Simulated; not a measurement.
# Timings for ZnSe5: PBE and r²SCAN

The system is a crystal of composition ZnSe5. A run at the r²SCAN level (6 atoms, 8×8×4 k mesh) took 1.9 min, on 1 thread of an Intel Xeon Platinum 8488C (Sapphire Rapids). Every run below took under five minutes.

Cell: 6 atoms, space group C2, edges of 4.150, 4.150 and 10.115 Å, angles of 99.7°, 99.7° and 89.7°, 28.20 Å³ per atom. Single points, run with an electronic-structure code. Settings: an 8×8×4 k mesh; no spin polarisation. Each run used 1 thread of an Intel Xeon Platinum 8488C (Sapphire Rapids).

| Method | Basis | Gap (eV) | Pressure (GPa) | Largest force (eV/Å) | Wall time | Notes |
| --- | --- | --- | --- | --- | --- | --- |
| PBE | PAW, 420 eV | 0.64 | – | – | 68 s | started from an earlier run; also analysis of states |
| r²SCAN | PAW, 500 eV | 0.84 | −1.5 | 0.359 | 1.9 min | also forces and stress |

No ratio is drawn from the two times, since the runs differ in settings.

The r²SCAN run was launched with `dft run input.yaml --threads 1 --pin off --max-ram 2560MiB --backend cpu --events-out ev --progress --plain --runs-dir out`.

Times are wall-clock times, each measured once on a shared host, where other jobs can slow it. The times of the program are those of a development build of December 2026. Gaps are read on the k mesh, which can miss the band edges. Results belong to these settings; their convergence is not shown here.
